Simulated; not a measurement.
# The cost of calculations on LiSiOICl

LiSiOICl has 5 atoms, and is taken here with a charge of +1 and with spin multiplicity 1. A run at the r²SCAN-D4/def2-SVP level (85 basis functions) needed 2.4 s, on 1 thread of an Intel Xeon Platinum 8488C (Sapphire Rapids). Every run below took under ten seconds.

Neighbour distances include: O–I 2.10 Å, Li–I 2.75 Å, Si–Cl 2.01 Å, Si–O 1.57 Å. Single points, computed with an electronic-structure code. Each one ran with 1 thread of an Intel Xeon Platinum 8488C (Sapphire Rapids).

| Method | Basis | Energy (hartree) | Wall time | Notes |
| --- | --- | --- | --- | --- |
| r²SCAN-D4 | def2-SVP (85 functions) | −1129.67788 | 2.4 s | no search from other starts; core potential |
| HF | STO-3G (55 functions) | −7671.98942 | 0.87 s |  |

No ratio is drawn from the two times, since the runs differ in settings.

The r²SCAN-D4/def2-SVP run was launched with `dft run input.yaml --threads 1 --pin off --max-ram 2610MiB --events-out events.jsonl --progress --plain --runs-dir runs`.

Each time is the wall time of a single run on a host shared with other jobs, which makes it rough. The program was a development build of December 2026, and later builds may differ in speed. Unless noted, its times include a search for a lower state from other starts. The results hold for the settings shown, and need not be converged.
